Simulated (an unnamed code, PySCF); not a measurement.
# C3H7BrSi2: results and run times by method

C3H7BrSi2 (SMILES BrC1=CC[SiH2][SiH2]1) has 13 atoms, and is taken here as neutral and with spin multiplicity 1.

Neighbour distances include: C–Br 1.92 Å, Si–Si 2.31 Å, Si–C 1.90 to 1.92 Å, C–C 1.33 to 1.50 Å. Single points, computed with the unnamed code. Each run used 4 threads of an Arm Neoverse V1.
- r²SCAN-D4 (def2-SVP, 145 functions; no search from other starts): 2.4 s; energy −3270.94123 hartree
- HF (STO-3G, 58 functions): 0.26 s; energy −3232.18259 hartree

No cost ratio is given, since the runs differ in settings.

Neighbour distances include: C–Br 1.92 Å, Si–Si 2.31 Å, Si–C 1.90 to 1.92 Å, C–C 1.33 to 1.50 Å. Single point, run with PySCF 2.14.0 (with in-house routines). Settings: def2-SVP (145 functions); density fitting; continuum solvent, acetonitrile; PBE0. Result: energy −3270.39051 hartree, HOMO–LUMO gap 6.74 eV, dipole 2.96 D.

The r²SCAN-D4/def2-SVP run was launched with `dft run input.yaml --threads 4 --pin off --max-ram 7830MiB --events-out events.jsonl --progress --plain --runs-dir runs`.

Times are wall-clock times, each measured once on a host shared with other jobs, which makes it rough. The unnamed code was a development build of December 2026, and later builds may differ in speed. Unless noted, its times include a search for a lower state from other starts. Results belong to these settings; their convergence is not shown here.
